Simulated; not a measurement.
# C2H9InN: results and run times by method

C2H9InN has 13 atoms, and is taken here as neutral and with spin multiplicity 2. A run at the PBE0-D4/def2-TZVPD level (248 basis functions) finished in 10 s, on 4 threads of an Arm Neoverse V1, building on an earlier run. Every run below took under a minute.

Neighbour distances: In–N 2.17 Å, C–N 1.43 Å, In–H 1.78 to 1.79 Å, C–H 1.10 to 1.12 Å. Single points, run with an electronic-structure code. Settings: def2-TZVPD (248 functions); unrestricted; no search from other starts; core potential; started from an earlier run. Each one ran with 4 threads of an Arm Neoverse V1.
- PBE-D4: 7.0 s; energy −326.28310 hartree
- r²SCAN-D4: 13 s; energy −326.45423 hartree
- PBE0-D4: 10 s; energy −326.29992 hartree

No ratio to PBE-D4 is drawn for r²SCAN-D4 or PBE0-D4, because of a start from an earlier run.

The PBE0-D4 run was launched with `dft run in.yaml --threads 4 --pin off --events-out ev --progress --plain --max-ram 3916MiB`.

Times are wall-clock times, each measured once on a host shared with other jobs, which makes it rough. The program was a development build of December 2026, and later builds may differ in speed. Results belong to these settings; their convergence is not shown here.
